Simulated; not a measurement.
What r²SCAN and CCSD(T) cost for SnSiHCl2F

SnSiHCl2F (SMILES F[SiH](Cl)[Sn][Cl]) has 6 atoms, and is taken here as neutral and with spin multiplicity 1. A run at the CCSD(T)/def2-SVP level (99 basis functions) took 9.9 s, on 1 thread of an Intel Xeon 6975P-C (Granite Rapids).

Neighbour distances include: Sn–Cl 2.42 Å, Sn–Si 2.65 Å, Si–Cl 2.15 Å, Si–F 1.63 Å. Single points, computed with an electronic-structure code. Settings: core potential. Each one ran with 1 thread of an Intel Xeon 6975P-C (Granite Rapids).

Method   Basis                       Energy (hartree)  Correlation energy (hartree)  HOMO–LUMO gap (eV)  Dipole (D)  Wall time  Notes
PBE0     def2-TZVPD (240 functions)  −1524.38008       –                             3.84                2.43        12 s       also forces
MP2      def2-TZVPP (221 functions)  −1522.59892       −1.04375                      –                   –           7.8 s      20 frozen orbitals
CCSD(T)  def2-SVP (99 functions)     −1521.67902       −0.68578                      –                   –           9.9 s      20 frozen orbitals

No ratio to PBE0/def2-TZVPD is drawn for MP2/def2-TZVPP or CCSD(T)/def2-SVP, since the runs differ in settings.

Another geometry was used too. Neighbour distances include: Sn–Cl 2.34 Å, Sn–Si 2.71 Å, Si–Cl 2.06 Å, Si–F 1.64 Å. Single point, computed with an electronic-structure code. Settings: def2-SVP (99 functions); no search from other starts; core potential. r²SCAN-D4 took 1.8 s on 1 thread of an Intel Xeon 6975P-C (Granite Rapids). Result: energy −1524.28151 hartree, HOMO–LUMO gap 1.85 eV.

The CCSD(T)/def2-SVP run was launched with:
    dft run input.yaml --threads 1 --pin off --max-ram 2610MiB --events-out events.jsonl --progress --plain --runs-dir runs

Times are wall-clock times, each measured once on a shared host, where other jobs can slow it. The program was a development build of December 2026, and later builds may differ in speed. Unless noted, its times include a search for a lower state from other starts. The results hold for the settings shown, and need not be converged.
